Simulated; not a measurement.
# BSiOF: results and run times by method

BSiOF (SMILES [O]B(F)[Si]) has 4 atoms, and is taken here as neutral and with spin multiplicity 3, which need not be its ground state. A run at the r²SCAN-D4/def2-SVP level (60 basis functions) needed 4.8 s, on 1 thread of an Intel Xeon at 2.5 GHz (Skylake/Cascade Lake). Every run below took under ten seconds.

Neighbour distances: B–Si 2.17 Å, B–F 1.33 Å, B–O 1.22 Å. Single points, computed with an electronic-structure code. Settings: unrestricted. Each one ran with 1 thread of an Intel Xeon at 2.5 GHz (Skylake/Cascade Lake).

| Method | Basis | Energy (hartree) | Wall time | Notes |
| --- | --- | --- | --- | --- |
| r²SCAN-D4 | def2-SVP (60 functions) | −489.01611 | 4.8 s | no search from other starts |
| HF | STO-3G (24 functions) | −481.81624 | 2.6 s |  |

No cost ratio is given, since the runs differ in settings. A busy host probably lengthened the run of HF/STO-3G.

The r²SCAN-D4/def2-SVP run was launched with `dft run input.yaml --threads 1 --pin off --max-ram 2610MiB --events-out events.jsonl --progress --plain --runs-dir runs`.

Each time is the wall time of a single run on a shared host, where other jobs can slow it. The program was a development build of December 2026, and later builds may differ in speed. Unless noted, its times include a search for a lower state from other starts. Results belong to these settings; their convergence is not shown here.
